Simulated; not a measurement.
# Timings for C2H8B2Cl2: HF and r²SCAN

C2H8B2Cl2 (SMILES CC[BH2-][Cl+][BH-]=[Cl+]) has 14 atoms, and is taken here as neutral and with spin multiplicity 1. A run at the r²SCAN-D4/def2-SVP level (132 basis functions) took 3.6 s, on 2 threads of an Arm Neoverse V1. Every run below took under ten seconds.

Neighbour distances include: B–Cl 1.69 to 2.01 Å, C–C 1.53 Å, B–C 1.62 Å, C–H 1.09 to 1.10 Å. Single points, computed with an electronic-structure code. Hardware for each run: 2 threads of an Arm Neoverse V1.

| Method | Basis | Energy (hartree) | HOMO–LUMO gap (eV) | Wall time | Notes |
| --- | --- | --- | --- | --- | --- |
| r²SCAN-D4 | def2-SVP (132 functions) | −1050.62558 | 3.95 | 3.6 s | no search from other starts |
| HF | STO-3G (46 functions) | −1037.40249 | – | 0.26 s |  |

No ratio is drawn from the two times, since the runs differ in settings.

The r²SCAN-D4/def2-SVP run was launched with `dft run input.yaml --threads 2 --pin off --max-ram 6090MiB --events-out events.jsonl --progress --plain --runs-dir runs`.

Each time is the wall time of a single run on a shared host, where other jobs can slow it. The times of the program are those of a development build of December 2026. Unless noted, its times include a search for a lower state from other starts. Results belong to these settings; their convergence is not shown here.
